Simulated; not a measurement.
# Ca2Mg at 2 levels of theory: results, times and hardware

The system is a crystal of composition Ca2Mg. A relaxation of cell and atoms at the r²SCAN level (6 atoms, 6×6×6 k mesh) took 68 s, on 1 thread of an Intel Xeon Platinum 8259CL (Cascade Lake). Every run below took under five minutes.

Starting cell: 6 atoms, space group Fd-3m, edges of 6.819 Å, angles of 60°, 37.37 Å³ per atom. Relaxation of cell and atoms, computed with an electronic-structure code. Settings: plane waves to 500 eV with PAW; a 6×6×6 k mesh; no spin polarisation. r²SCAN took 68 s on 1 thread of an Intel Xeon Platinum 8259CL (Cascade Lake). Result: relaxed volume 38.55 Å³/atom, no gap.

Starting cell: 6 atoms, space group Fd-3m, edges of 5.611 Å, angles of 60°, 20.82 Å³ per atom. Relaxation of cell and atoms, computed with an electronic-structure code. Settings: plane waves to 420 eV with PAW; a 4×4×4 k mesh; no spin polarisation. PBEsol took 24 s on 1 thread of an Arm Neoverse V1. Result: relaxed volume 35.41 Å³/atom, no gap.

The r²SCAN run was launched with `dft run input.yaml --threads 1 --pin off --max-ram 2560MiB --backend cpu --events-out ev --progress --plain --runs-dir out`.

Each time is the wall time of a single run on a host shared with other jobs, which makes it rough. The program was a development build of December 2026, and later builds may differ in speed. The results hold for the settings shown, and need not be converged.
